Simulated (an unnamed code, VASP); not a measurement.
# AuHgCl3: results and run times by method

The system is a crystal of composition AuHgCl3. A relaxation of cell and atoms at the r²SCAN+rVV10 level (5 atoms, 6×6×6 k mesh) took 21 s in the unnamed code, on 2 threads of an AMD EPYC 7R13 (Zen 3).

Starting cell: 5 atoms, space group Pm-3m, edges of 4.942 Å, angles of 90°, 24.14 Å³ per atom. Relaxation of cell and atoms, run with the unnamed code. Settings: plane waves to 500 eV with PAW; a 6×6×6 k mesh; no spin polarisation. r²SCAN+rVV10 took 21 s on 2 threads of an AMD EPYC 7R13 (Zen 3). Result: relaxed volume 24.22 Å³/atom, no gap.

The cell is the same as at the start above. Single point, computed with VASP 6.6.1. Settings: plane waves to 500 eV with PAW (Au, Cl, Hg); a 4×4×4 k mesh; no spin polarisation; PBEsol. Result: no gap, pressure −0.1 GPa.

The r²SCAN+rVV10 run was launched with `dft run input.yaml --threads 2 --pin off --max-ram 29491MiB --backend cpu --events-out ev --progress --plain --runs-dir out`.

Each time is the wall time of a single run on a host shared with other jobs, which makes it rough. The times of the unnamed code are those of a development build of December 2026. Results belong to these settings; their convergence is not shown here.
